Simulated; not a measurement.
# What PBE and r²SCAN cost for Zr2GeCl4

The system is a crystal of composition Zr2GeCl4. A run at the r²SCAN level (7 atoms, 12×12×2 k mesh) needed 73 s, on 1 thread of an Arm Neoverse V1. Every run below took under five minutes.

Cell: 7 atoms, space group P3m1, edges of 3.333, 3.333 and 19.636 Å, angles of 90°, 90° and 120°, 26.99 Å³ per atom. Single points with forces and stress, run with an electronic-structure code. Settings: no spin polarisation. Each one ran with 1 thread of an Arm Neoverse V1.

| Method | Basis | k mesh | Gap (eV) | Pressure (GPa) | Largest force (eV/Å) | Wall time |
| --- | --- | --- | --- | --- | --- | --- |
| PBE | PAW, 420 eV | 6×6×1 | none | 0.0 | 0.007 | 4.6 s |
| r²SCAN | PAW, 500 eV | 12×12×2 | none | −0.5 | 0.030 | 73 s |

No cost ratio is given, since the runs differ in settings.

The r²SCAN run was launched with `dft run input.yaml --threads 1 --pin off --max-ram 2560MiB --backend cpu --events-out ev --progress --plain --runs-dir out`.

Times are wall-clock times, each measured once on a shared host, where other jobs can slow it. The times of the program are those of a development build of December 2026. Results belong to these settings; their convergence is not shown here.
